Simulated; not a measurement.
# Timings for SiH2TeO2: HF and r²SCAN

SiH2TeO2 (SMILES O=[SiH]O[TeH]) has 6 atoms, and is taken here as neutral and with spin multiplicity 1. A run at the r²SCAN-D4/def2-SVP level (82 basis functions) needed 1.1 s, on 2 threads of an Arm Neoverse V2. Every run below took under ten seconds.

Neighbour distances: Te–O 2.00 Å, Si–O 1.50 to 1.60 Å, Te–H 1.64 Å, Si–H 1.45 Å. Single points, computed with an electronic-structure code. Each one ran with 2 threads of an Arm Neoverse V2.
- r²SCAN-D4 (def2-SVP, 82 functions; no search from other starts; core potential): 1.1 s; energy −708.95792 hartree
- HF (STO-3G, 48 functions): 0.32 s; energy −6981.47993 hartree

No ratio is drawn from the two times, since the runs differ in settings.

The r²SCAN-D4/def2-SVP run was launched with `dft run input.yaml --threads 2 --pin off --max-ram 4350MiB --events-out events.jsonl --progress --plain --runs-dir runs`.

Times are wall-clock times, each measured once on a host shared with other jobs, which makes it rough. The times of the program are those of a development build of December 2026. Unless noted, its times include a search for a lower state from other starts. The results hold for the settings shown, and need not be converged.
